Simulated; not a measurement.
# SnSiNH4: results and run times by method

SnSiNH4 (SMILES [NH2][Sn]=[SiH2]) has 7 atoms, and is taken here as neutral and with spin multiplicity 2. A run at the CCSD(T)/def2-SVP level (78 basis functions) needed 20 s, on 1 thread of an AMD EPYC 7R43 (Zen 3).

Neighbour distances: Sn–Si 2.63 Å, Sn–N 2.05 Å, Si–H 1.50 Å, N–H 1.02 Å. Single points, computed with an electronic-structure code. Settings: unrestricted; core potential. Hardware for each run: 1 thread of an AMD EPYC 7R43 (Zen 3).
- MP2 (def2-TZVPP, 179 functions; 10 frozen orbitals): 17 s; energy −559.70510 hartree, correlation energy −0.63343 hartree
- CCSD(T) (def2-SVP, 78 functions; 10 frozen orbitals): 20 s; energy −559.29912 hartree, correlation energy −0.40830 hartree

No ratio is drawn from the two times, since the runs differ in settings.

Another geometry was used too. Neighbour distances: Sn–Si 2.50 Å, Sn–N 2.04 Å, Si–H 1.47 to 1.48 Å, N–H 1.01 Å. Single point, computed with an electronic-structure code. Settings: def2-SVP (78 functions); unrestricted; no search from other starts; core potential. r²SCAN-D4 took 4.8 s on 1 thread of an AMD EPYC 7R43 (Zen 3). Result: energy −560.79810 hartree.

The CCSD(T)/def2-SVP run was launched with `dft run input.yaml --threads 1 --pin off --max-ram 2610MiB --events-out events.jsonl --progress --plain --runs-dir runs`.

Times are wall-clock times, each measured once on a shared host, where other jobs can slow it. The times of the program are those of a development build of December 2026. Unless noted, its times include a search for a lower state from other starts. Results belong to these settings; their convergence is not shown here.
